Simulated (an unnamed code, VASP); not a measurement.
# Timings for LiTa2O6: r²SCAN

The system is a crystal of composition LiTa2O6. A relaxation of cell and atoms at the r²SCAN level (9 atoms, 6×6×6 k mesh) finished in 4.4 min in the unnamed code, on 2 threads of an Arm Neoverse V1.

Starting cell: 9 atoms, space group R3, edges of 5.473 Å, angles of 56°, 11.68 Å³ per atom. Relaxation of cell and atoms, run with the unnamed code. Settings: plane waves to 500 eV with PAW; a 6×6×6 k mesh; no spin polarisation. r²SCAN took 4.4 min on 2 threads of an Arm Neoverse V1. Result: relaxed volume 12.15 Å³/atom, no gap.

Another cell: 9 atoms, space group R3, edges of 5.234, 5.234 and 5.525 Å, angles of 61.7°, 61.7° and 60°, 12.19 Å³ per atom. Single point with forces, stress and fields on a grid, run with VASP 6.6.1. Settings: plane waves to 520 eV with PAW (Li_sv, O, Ta_pv); a 5×5×5 k mesh; no spin polarisation; PBEsol. Result: no gap, largest force 0.066 eV/Å.

The r²SCAN run was launched with `dft run input.yaml --threads 2 --pin off --max-ram 5120MiB --backend cpu --events-out ev --progress --plain --runs-dir out`.

Times are wall-clock times, each measured once on a shared host, where other jobs can slow it. The unnamed code was a development build of December 2026, and later builds may differ in speed. Results belong to these settings; their convergence is not shown here.
